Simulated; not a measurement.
The cost of calculations on CCr

CCr has 2 atoms, and is taken here with a charge of +1 and with spin multiplicity 2. A run at the RPA@PBE/def2-TZVPP level (95 basis functions) took 10 s, on one NVIDIA H100 GPU and 2 threads of an AMD EPYC 7R13 (Zen 3). Every run below took under a minute.

Neighbour distances: Cr–C 1.69 Å. Single points, computed with an electronic-structure code. Settings: def2-TZVPP (95 functions); unrestricted.

Method   Energy (hartree)  Correlation energy (hartree)  Wall time  Hardware                                            Notes
PBE      −1081.83442       –                             32 s       1 × NVIDIA H100 + 2 threads, AMD EPYC 7R13 (Zen 3)
r²SCAN   −1082.05591       –                             43 s       1 × NVIDIA H100 + 2 threads, AMD EPYC 7R13 (Zen 3)
HF       −1080.78809       –                             14 s       1 thread, AMD EPYC 7R13 (Zen 3)
B3LYP    −1082.11478       –                             9.5 s      1 × NVIDIA H100 + 2 threads, AMD EPYC 7R13 (Zen 3)
PBE0     −1081.83346       –                             30 s       1 × NVIDIA H100 + 2 threads, AMD EPYC 7R13 (Zen 3)
ωB97M-V  −1082.00890       –                             19 s       1 × NVIDIA H100 + 2 threads, AMD EPYC 7R13 (Zen 3)
B2PLYP   −1081.78318       –                             14 s       1 × NVIDIA H100 + 2 threads, AMD EPYC 7R13 (Zen 3)  10 frozen orbitals
RPA@PBE  −1081.16863       −0.60301                      10 s       1 × NVIDIA H100 + 2 threads, AMD EPYC 7R13 (Zen 3)  10 frozen orbitals

No ratio to PBE is drawn for the higher levels, because of searches for a lower state. ⟨S²⟩ of the unrestricted determinant reaches 3.43, against 0.75 for a pure spin state.

The RPA@PBE run was launched with:
    dft run in.yaml --threads 2 --pin off --events-out ev --progress --plain --max-ram 16896MiB --backend cuda --devices 0, --max-vram 18GiB

Times are wall-clock times, each measured once on a host shared with other jobs, which makes it rough. Other jobs may have used the GPU too. The program was a development build of December 2026, and later builds may differ in speed. Unless noted, its times include a search for a lower state from other starts. Results belong to these settings; their convergence is not shown here.
